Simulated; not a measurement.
# How long does CCSD(T) take for CuGeSiH5?

CuGeSiH5 (SMILES [Cu][SiH2][GeH3]) has 8 atoms, and is taken here as neutral and with spin multiplicity 1. A run at the CCSD(T)/def2-TZVP level (160 basis functions) finished in 1.7 min, on 2 threads of an Arm Neoverse V1.

Neighbour distances: Ge–Si 2.38 Å, Cu–Si 2.24 Å, Ge–H 1.54 Å, Si–H 1.50 Å. Single points, computed with an electronic-structure code. Hardware for each run: 2 threads of an Arm Neoverse V1.

| Method | Basis | Energy (hartree) | Correlation energy (hartree) | HOMO–LUMO gap (eV) | Dipole (D) | Wall time | Notes |
| --- | --- | --- | --- | --- | --- | --- | --- |
| PBE0 | def2-TZVPD (190 functions) | −4009.39785 | – | 4.58 | 3.21 | 9.9 s | also forces |
| CCSD(T) | def2-TZVP (160 functions) | −4007.17340 | −1.03543 | – | – | 1.7 min | 19 frozen orbitals |

No cost ratio is given, since the runs differ in settings.

The CCSD(T)/def2-TZVP run was launched with `dft run input.yaml --threads 2 --pin off --max-ram 4350MiB --events-out events.jsonl --progress --plain --runs-dir runs`.

Times are wall-clock times, each measured once on a shared host, where other jobs can slow it. The times of the program are those of a development build of December 2026. Unless noted, its times include a search for a lower state from other starts. Results belong to these settings; their convergence is not shown here.
